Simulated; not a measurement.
# The cost of calculations on V3MoTe8

The system is a crystal of composition V3MoTe8. A run at the r²SCAN level (12 atoms, 12×12×2 k mesh) finished in 31 min, on 4 threads of an Intel Xeon at 2.7 GHz.

Cell: 12 atoms, space group P-3m1, edges of 3.584, 3.584 and 29.958 Å, angles of 90°, 90° and 120°, 27.77 Å³ per atom. Single points with forces, stress and populations, computed with an electronic-structure code. Settings: spin-polarised. Each run used 4 threads of an Intel Xeon at 2.7 GHz.

| Method | Basis | k mesh | Gap (eV) | Pressure (GPa) | Largest force (eV/Å) | Net moment (μB) | Wall time | Notes |
| --- | --- | --- | --- | --- | --- | --- | --- | --- |
| LDA | PAW, 420 eV | 12×12×2 | none | −5.2 | 0.514 | 0.54 | 8.0 min | also bands on a path and DOS |
| PBE | PAW, 420 eV | 6×6×1 | none | −0.2 | 0.041 | 0.60 | 45 s |  |
| r²SCAN | PAW, 500 eV | 12×12×2 | none | 1.0 | 0.209 | 1.36 | 31 min | also bands on a path, DOS and fields on a grid |

No ratio to PBE is drawn for r²SCAN, since the runs differ in settings.

The r²SCAN run was launched with `dft run input.yaml --threads 4 --pin off --max-ram 8192MiB --backend cpu --events-out ev --progress --plain --runs-dir out`.

Each time is the wall time of a single run on a host shared with other jobs, which makes it rough. The times of the program are those of a development build of December 2026. With spin, its times can include a search for a lower state. Some runs may not have reached the lowest state. The results hold for the settings shown, and need not be converged.
